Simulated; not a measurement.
# C2HBeLi at 3 levels of theory: results, times and hardware

C2HBeLi (SMILES [Li][C]#[C][BeH]) has 5 atoms, and is taken here as neutral and with spin multiplicity 1. A run at the CCSD(T)/def2-TZVPP level (114 basis functions) took 4.5 s, on 1 thread of an Arm Neoverse V2. Every run below took under ten seconds.

Neighbour distances: C–C 1.25 Å, Be–C 1.62 Å, Li–C 1.92 Å, Be–H 1.34 Å. Single points, computed with an electronic-structure code. Each one ran with 1 thread of an Arm Neoverse V2.
- PBE0 (def2-TZVPD, 122 functions; also forces): 3.3 s; energy −98.89730 hartree, HOMO–LUMO gap 5.21 eV, dipole 7.93 D
- CCSD(T) (def2-TZVPP, 114 functions; 2 frozen orbitals): 4.5 s; energy −98.83270 hartree, correlation energy −0.44718 hartree

No cost ratio is given, since the runs differ in settings.

Another geometry was used too. Neighbour distances: C–C 1.23 Å, Be–C 1.66 Å, Li–C 1.85 Å, Be–H 1.29 Å. Single point, run with an electronic-structure code. Settings: def2-SVP (51 functions); no search from other starts. r²SCAN-D4 took 1.3 s on 1 thread of an Arm Neoverse V2. Result: energy −98.86913 hartree, HOMO–LUMO gap 4.75 eV.

The CCSD(T)/def2-TZVPP run was launched with `dft run input.yaml --threads 1 --pin off --max-ram 2610MiB --events-out events.jsonl --progress --plain --runs-dir runs`.

Each time is the wall time of a single run on a shared host, where other jobs can slow it. The times of the program are those of a development build of December 2026. Unless noted, its times include a search for a lower state from other starts. Results belong to these settings; their convergence is not shown here.
